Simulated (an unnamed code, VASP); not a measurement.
Sr8O7F at 2 levels of theory: results, times and hardware

The system is a supercell of composition Sr8O7F with a charge of +1 per cell. A run at the PBE0 level (16 atoms, 2×2×1 k mesh) took 20 min in VASP, with 1 MPI rank on an AMD EPYC (Zen 5).

Cell: 16 atoms, edges of 7.245 Å, angles of 60°, 16.80 Å³ per atom. Single point with forces and stress, computed with VASP 6.6.1. Settings: plane waves to 520 eV with PAW (F, O, Sr_sv); a 2×2×1 k mesh; no spin polarisation. PBE0 (PRECFOCK = Fast) took 20 min with 1 MPI rank on an AMD EPYC (Zen 5). Result: largest force 2.788 eV/Å.

The forces show that the atoms are well away from equilibrium. The time of PBE0 includes a first step with PBE, which took 1.9 min.

The cell is the same as above. Single point with forces, populations and fields on a grid, computed with the unnamed code. Settings: plane waves to 420 eV with PAW; a 2×2×2 shifted k mesh; no spin polarisation; PBEsol. Result: gap 3.27 eV, largest force 2.633 eV/Å.

The forces show that the atoms are well away from equilibrium.

Each step of the PBE0 run was launched with:
    mpirun -np 1 vasp_std > vasp.out

Times are wall-clock times, each measured once on a host shared with other jobs, which makes it rough. Gaps lie between the cell's highest filled and lowest empty level on the k mesh. The 2×2×1 mesh is coarse, and a denser one would cost more. The results hold for the settings shown, and need not be converged.
